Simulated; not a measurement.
# The cost of calculations on Be3Se2O

The system is a periodic cell of composition Be3Se2O. A run at the r²SCAN level (6 atoms, 6×6×4 k mesh) finished in 20 s, on 1 thread of an Arm Neoverse V2. Every run below took under five minutes.

Cell: 6 atoms, edges of 5.774, 5.774 and 5.401 Å, angles of 90°, 90° and 120°, 25.99 Å³ per atom. Single points with forces and stress, run with an electronic-structure code. Settings: a 6×6×4 k mesh; no spin polarisation. Hardware for each run: 1 thread of an Arm Neoverse V2.
- PBE (plane waves to 420 eV with PAW; also bands on a path, DOS, Bader charges, populations and fields on a grid): 2.4 min; gap 2.88 eV, pressure 0.0 GPa, largest force 0.009 eV/Å
- r²SCAN (plane waves to 500 eV with PAW): 20 s; gap 3.33 eV, pressure −0.6 GPa, largest force 0.069 eV/Å

No cost ratio is given, since the runs differ in settings.

The r²SCAN run was launched with `dft run input.yaml --threads 1 --pin off --max-ram 2560MiB --backend cpu --events-out ev --progress --plain --runs-dir out`.

Times are wall-clock times, each measured once on a shared host, where other jobs can slow it. The times of the program are those of a development build of December 2026. Gaps are read on the k mesh, which can miss the band edges. Results belong to these settings; their convergence is not shown here.
